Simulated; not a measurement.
# How long does CCSD(T) take for Na4?

Na4 has 4 atoms, and is taken here with a charge of −1 and with spin multiplicity 2. A run at the CCSD(T)/def2-TZVPPD level (140 basis functions) finished in 86 s, on 4 threads of an Intel Xeon Platinum 8259CL (Cascade Lake), building on an earlier run.

Neighbour distances: Na–Na 3.35 to 3.63 Å. Single points, computed with an electronic-structure code. Settings: unrestricted; no search from other starts; started from an earlier run. Hardware for each run: 4 threads of an Intel Xeon Platinum 8259CL (Cascade Lake).

| Method | Basis | Energy (hartree) | Correlation energy (hartree) | Wall time | Notes |
| --- | --- | --- | --- | --- | --- |
| LDA | def2-TZVPD (140 functions) | −645.82128 | – | 1.4 s |  |
| BLYP | def2-TZVPD (140 functions) | −649.20117 | – | 3.3 s |  |
| r²SCAN | def2-TZVPD (140 functions) | −649.06964 | – | 7.0 s |  |
| HF | def2-TZVPD (140 functions) | −647.44386 | – | 3.3 s |  |
| LC-ωPBE | def2-TZVPD (140 functions) | −648.91603 | – | 6.5 s |  |
| PBE0 | def2-TZVPD (140 functions) | −648.79663 | – | 6.5 s |  |
| ωB97M-V | def2-TZVPD (140 functions) | −649.11957 | – | 11 s |  |
| MP2 | def2-TZVPD (140 functions) | −648.12850 | −0.68462 | 2.6 s | 4 frozen orbitals |
| RPA@PBE | def2-TZVPD (140 functions) | −648.51722 | −1.10573 | 3.6 s | 4 frozen orbitals |
| CCSD(T) | def2-TZVPPD (140 functions) | −648.18622 | −0.74234 | 86 s | 4 frozen orbitals |

No ratio to LDA/def2-TZVPD is drawn for the higher levels, because of different settings or a start from an earlier run. The highest filled level lies above zero in at least one run, where the extra charge is then held only by the finite basis. ⟨S²⟩ of the unrestricted determinant reaches 1.76, against 0.75 for a pure spin state. The T1 diagnostic reaches 0.059, so coupled cluster is less dependable here than usual.

The CCSD(T)/def2-TZVPPD run was launched with `dft run in.yaml --threads 4 --pin off --events-out ev --progress --plain --max-ram 3916MiB`.

Times are wall-clock times, each measured once on a shared host, where other jobs can slow it. The program was a development build of December 2026, and later builds may differ in speed. Results belong to these settings; their convergence is not shown here.
